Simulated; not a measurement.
AlSi2HO: results and run times by method

AlSi2HO has 5 atoms, and is taken here as neutral and with spin multiplicity 1. A run at the r²SCAN-D4/def2-SVP level (73 basis functions) took 2.2 s, on 1 thread of an Intel Xeon 6975P-C (Granite Rapids). Every run below took under ten seconds.

Neighbour distances include: Si–Si 2.31 Å, Al–Si 2.56 Å, Si–O 1.66 Å, Al–O 1.69 Å. Single points, run with an electronic-structure code. Each run used 1 thread of an Intel Xeon 6975P-C (Granite Rapids).

Method     Basis                    Energy (hartree)  HOMO–LUMO gap (eV)  Wall time  Notes
r²SCAN-D4  def2-SVP (73 functions)  −896.76621        0.95                2.2 s      no search from other starts
HF         STO-3G (33 functions)    −884.53543        –                   0.16 s

No cost ratio is given, since the runs differ in settings.

The r²SCAN-D4/def2-SVP run was launched with:
    dft run input.yaml --threads 1 --pin off --max-ram 2610MiB --events-out events.jsonl --progress --plain --runs-dir runs

Each time is the wall time of a single run on a host shared with other jobs, which makes it rough. The times of the program are those of a development build of December 2026. Unless noted, its times include a search for a lower state from other starts. The results hold for the settings shown, and need not be converged.
